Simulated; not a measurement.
# How long does r²SCAN take for GdSn2?

The system is a periodic cell of composition GdSn2. A run at the r²SCAN level (24 atoms, 3×3×3 k mesh) needed 1.9 min, on 8 threads of an Intel Xeon 6975P-C (Granite Rapids). Every run below took under five minutes.

Cell: 24 atoms, space group Cmcm, edges of 8.652, 8.677 and 8.879 Å, angles of 90°, 104.9° and 90°, 26.84 Å³ per atom. Single point with forces, stress and populations, computed with an electronic-structure code. Settings: plane waves to 500 eV with PAW; a 3×3×3 k mesh; spin-polarised. r²SCAN took 1.9 min on 8 threads of an Intel Xeon 6975P-C (Granite Rapids). Result: no gap, pressure 0.0 GPa, largest force 0.024 eV/Å, net moment 57.99 μB.

Another cell: 24 atoms, space group Cmcm, edges of 8.613, 8.846 and 9.419 Å, angles of 103.6°, 117.2° and 90°, 25.65 Å³ per atom. Single point with forces, stress, populations and fields on a grid, run with an electronic-structure code. Settings: plane waves to 420 eV with PAW; a 3×3×3 k mesh; spin-polarised. PBEsol took 2.2 min on 8 threads of an Arm Neoverse N1. Result: no gap, pressure 0.0 GPa, largest force 0.030 eV/Å, net moment 56.41 μB.

The r²SCAN run was launched with `dft run input.yaml --threads 8 --pin off --max-ram 14336MiB --backend cpu --events-out ev --progress --plain --runs-dir out`.

Each time is the wall time of a single run on a host shared with other jobs, which makes it rough. The program was a development build of December 2026, and later builds may differ in speed. Some runs may not have reached the lowest state. Results belong to these settings; their convergence is not shown here.
